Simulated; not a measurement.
Timings for Cd9H24Se9: PBE, B2PLYP and more

Cd9H24Se9 has 42 atoms, and is taken here as neutral and with spin multiplicity 1. A run at the B2PLYP/def2-mTZVPP level (741 basis functions) took 57 s, on one NVIDIA H100 GPU and 11 threads of an AMD EPYC 7R13 (Zen 3).

Neighbour distances: Cd–Se 2.73 to 3.18 Å, Cd–H 1.68 to 1.69 Å, Se–H 1.47 Å. Single points, computed with an electronic-structure code. Settings: no search from other starts; density fitting; core potential; started from an earlier run. Each run used one NVIDIA H100 GPU and 11 threads of an AMD EPYC 7R13 (Zen 3).

Method     Basis                      Energy (hartree)  HOMO–LUMO gap (eV)  Dipole (D)  Wall time  Notes
PBE-D4     def2-SVP (687 functions)   −23132.22350      3.28                –           4.4 s
r²SCAN-D4  def2-TZVP (936 functions)  −23138.89460      3.81                –           6.5 s
PBE0-D4    def2-SVP (687 functions)   −23132.86967      5.09                –           6.0 s
PBE0-D4    def2-TZVP (936 functions)  −23135.87055      5.09                6.52        11 s       also forces

No ratio to PBE-D4/def2-SVP is drawn for r²SCAN-D4/def2-TZVP, PBE0-D4/def2-SVP or PBE0-D4/def2-TZVP, because of different settings or a start from an earlier run.

Another geometry was used too. Neighbour distances: Cd–Se 2.61 to 3.28 Å, Cd–H 1.60 to 1.82 Å, Se–H 1.34 to 1.65 Å. The geometry need not be a minimum. Single point with forces, computed with an electronic-structure code. Settings: def2-mTZVPP (741 functions); density fitting; core potential. B2PLYP (81 frozen orbitals) took 57 s on one NVIDIA H100 GPU and 11 threads of an AMD EPYC 7R13 (Zen 3). Result: energy −23132.59067 hartree.

The B2PLYP/def2-mTZVPP run was launched with:
    dft run in.yaml --threads 11 --pin off --events-out ev --progress --plain --max-ram 174080MiB --backend cuda --devices 0, --max-vram 75GiB

Each time is the wall time of a single run on a host shared with other jobs, which makes it rough. The program was a development build of December 2026, and later builds may differ in speed. Unless noted, its times include a search for a lower state from other starts. The results hold for the settings shown, and need not be converged.
